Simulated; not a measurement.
What r²SCAN and PBE0 cost for CH5OS

CH5OS (SMILES C[SH+]O) has 8 atoms, and is taken here with a charge of +1 and with spin multiplicity 3, which need not be its ground state. A run at the PBE0/def2-TZVPD level (168 basis functions) took 27 s, on 1 thread of an Intel Xeon at 2.5 GHz (Skylake/Cascade Lake).

Neighbour distances include: S–O 1.65 Å, C–S 1.82 Å, S–H 1.38 Å, O–H 0.99 Å. Single point, computed with an electronic-structure code. Settings: def2-TZVPD (168 functions); unrestricted. PBE0 took 27 s on 1 thread of an Intel Xeon at 2.5 GHz (Skylake/Cascade Lake). Result: energy −513.81787 hartree.

Another geometry was used too. Neighbour distances include: S–O 1.60 Å, C–S 1.80 Å, S–H 1.38 Å, O–H 0.97 Å. Single point, run with an electronic-structure code. Settings: def2-SVP (71 functions); unrestricted; no search from other starts. r²SCAN-D4 took 4.5 s on 1 thread of an Intel Xeon at 2.5 GHz (Skylake/Cascade Lake). Result: energy −513.69226 hartree.

The PBE0/def2-TZVPD run was launched with:
    dft run input.yaml --threads 1 --pin off --max-ram 2610MiB --events-out events.jsonl --progress --plain --runs-dir runs

Each time is the wall time of a single run on a shared host, where other jobs can slow it. The times of the program are those of a development build of December 2026. Unless noted, its times include a search for a lower state from other starts. The results hold for the settings shown, and need not be converged.
